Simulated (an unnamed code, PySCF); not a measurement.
# Timings for PBr3: PBE, CCSD(T) and more

PBr3 (SMILES BrP(Br)Br) has 4 atoms, and is taken here as neutral and with spin multiplicity 1. A run at the CCSD(T)/cc-pVDZ level (99 basis functions) finished in 27 s in the unnamed code, on 1 thread of an Intel Xeon Platinum 8488C (Sapphire Rapids).

Neighbour distances: P–Br 2.22 Å. Single points, computed with the unnamed code. Settings: cc-pVDZ (99 functions). Each one ran with 1 thread of an Intel Xeon Platinum 8488C (Sapphire Rapids).

| Method | Energy (hartree) | Correlation energy (hartree) | HOMO–LUMO gap (eV) | Wall time | Notes |
| --- | --- | --- | --- | --- | --- |
| PBE | −8062.49759 | – | 3.87 | 8.7 s |  |
| revPBE | −8063.08081 | – | 3.90 | 9.0 s |  |
| r²SCAN | −8063.73867 | – | 4.25 | 17 s |  |
| HF | −8057.95165 | – | 11.83 | 7.8 s |  |
| HSE06 | −8062.79437 | – | 5.03 | 12 s |  |
| PBE0 | −8062.78674 | – | 5.79 | 12 s |  |
| ωB97M-V | −8063.35962 | – | 9.83 | 67 s |  |
| PBE-QIDH | −8061.59225 | – | – | 17 s | 32 frozen orbitals |
| MP2 | −8058.44981 | −0.49816 | – | 8.7 s | 32 frozen orbitals |
| RPA@PBE | −8058.68906 | −0.78580 | – | 13 s | 32 frozen orbitals |
| CCSD(T) | −8058.49564 | −0.54400 | – | 27 s | 32 frozen orbitals |

With matching settings and hardware, PBE-QIDH took about 1.9 times as long as PBE, MP2 about as long and RPA@PBE about 1.5 times. No ratio to PBE is drawn for CCSD(T), since the runs differ in settings. MP2 gives 92 % of the correlation energy of CCSD(T).

Neighbour distances at the start: P–Br 2.26 Å. Geometry optimisations, run with the unnamed code.

| Method | Basis | Energy (hartree) | Dipole (D) | Wall time | Hardware | Notes |
| --- | --- | --- | --- | --- | --- | --- |
| PBE-D4 | def2-SVP (114 functions) | −8061.54266 | 0.44 | 7.2 s | 2 threads, Intel Xeon Platinum 8259CL (Cascade Lake) |  |
| r²SCAN-D4 | def2-TZVPP (186 functions) | −8063.84117 | 0.36 | 11 s | 4 threads, Intel Xeon 6975P-C (Granite Rapids) |  |
| B3LYP-D4 | def2-TZVPP (186 functions) | −8064.01749 | 0.51 | 15 s | 4 threads, Intel Xeon 6975P-C (Granite Rapids) |  |
| B2PLYP | def2-TZVPP (186 functions) | −8062.63257 | – | 29 s | 4 threads, AMD EPYC 9R45 (Zen 5) | 32 frozen orbitals |

No ratio to PBE-D4/def2-SVP is drawn for r²SCAN-D4/def2-TZVPP, B3LYP-D4/def2-TZVPP or B2PLYP/def2-TZVPP, since the runs differ in hardware and settings.

Neighbour distances: P–Br 2.22 Å. Single points, run with PySCF 2.14.0. Hardware for each run: 1 thread of an Intel Xeon at 2.5 GHz (Skylake/Cascade Lake).

| Method | Basis | Energy (hartree) | Correlation energy (hartree) | HOMO–LUMO gap (eV) | Dipole (D) | Notes |
| --- | --- | --- | --- | --- | --- | --- |
| HF | def2-SVP (114 functions) | −8056.98297 | – | 12.03 | 0.62 | also forces |
| PBE0 | def2-SVP (114 functions) | −8061.82139 | – | 5.88 | 0.41 | also forces |
| B2PLYP | 6-31G (94 functions) | −8061.25497 | – | – | – | 32 frozen orbitals |
| MP2 | def2-SVPD (147 functions) | −8057.82993 | −0.83345 | – | – | 32 frozen orbitals; also forces |

The CCSD(T)/cc-pVDZ run was launched with `dft run in.yaml --threads 1 --pin off --max-ram 3480MiB --events-out events.jsonl --progress --plain --runs-dir runs`.

Each time is the wall time of a single run on a host shared with other jobs, which makes it rough. The unnamed code was a development build of December 2026, and later builds may differ in speed. Unless noted, its times include a search for a lower state from other starts. The results hold for the settings shown, and need not be converged.
